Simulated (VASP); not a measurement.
# What PBEsol and PBE0 cost for InSi8C7

The system is a supercell of composition InSi8C7. A run at the PBE0 level (16 atoms, 2×2×2 shifted k mesh) took 13 min in VASP, on one NVIDIA H100 GPU and 4 MPI ranks on an AMD EPYC 7R13 (Zen 3).

Cell: 16 atoms, edges of 8.714, 4.357 and 4.357 Å, angles of 90°, 10.34 Å³ per atom. Single points with forces, stress, populations and fields on a grid, run with VASP 6.6.1. Settings: plane waves to 520 eV with PAW (C, In_d, Si); a 2×2×2 shifted k mesh; spin-polarised.
- PBEsol: 1.8 min with 1 MPI rank on an Intel Xeon 6975P-C (Granite Rapids); no gap, pressure 83.2 GPa, largest force 80.902 eV/Å
- PBE0 (PRECFOCK = Fast): 13 min on one NVIDIA H100 GPU and 4 MPI ranks on an AMD EPYC 7R13 (Zen 3); no gap, pressure 82.4 GPa, largest force 82.187 eV/Å

No cost ratio is given, since the runs differ in hardware and settings. The forces show that the atoms are well away from equilibrium. The time of PBE0 includes a first step with PBE, which took 3.1 min. A busy host probably lengthened the run of PBE0.

Each step of the PBE0 run was launched with `mpirun -np 4 vasp_std > vasp.out`.

Times are wall-clock times, each measured once on a host shared with other jobs, which makes it rough. Other jobs may have used the GPU too. The 2×2×2 mesh is coarse, and a denser one would cost more. Results belong to these settings; their convergence is not shown here.
